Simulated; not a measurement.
SnPHO: results and run times by method

SnPHO (SMILES O[P]=[Sn]) has 4 atoms, and is taken here as neutral and with spin multiplicity 3, which need not be its ground state. A run at the r²SCAN-D4/def2-SVP level (63 basis functions) needed 9.1 s, on 1 thread of an AMD EPYC (Zen 3).

Neighbour distances: Sn–P 2.50 Å, P–O 1.66 Å, O–H 0.96 Å. Single points, computed with an electronic-structure code. Settings: unrestricted. Each run used 1 thread of an AMD EPYC (Zen 3).

Method     Basis                    Energy (hartree)  Wall time  Notes
r²SCAN-D4  def2-SVP (63 functions)  −631.29176        9.1 s      no search from other starts; core potential
HF         STO-3G (42 functions)    −6374.55068       22 s

No ratio is drawn from the two times, since the runs differ in settings. A busy host probably lengthened the runs of r²SCAN-D4/def2-SVP and HF/STO-3G.

The r²SCAN-D4/def2-SVP run was launched with:
    dft run input.yaml --threads 1 --pin off --max-ram 2610MiB --events-out events.jsonl --progress --plain --runs-dir runs

Times are wall-clock times, each measured once on a shared host, where other jobs can slow it. The program was a development build of December 2026, and later builds may differ in speed. Unless noted, its times include a search for a lower state from other starts. Results belong to these settings; their convergence is not shown here.
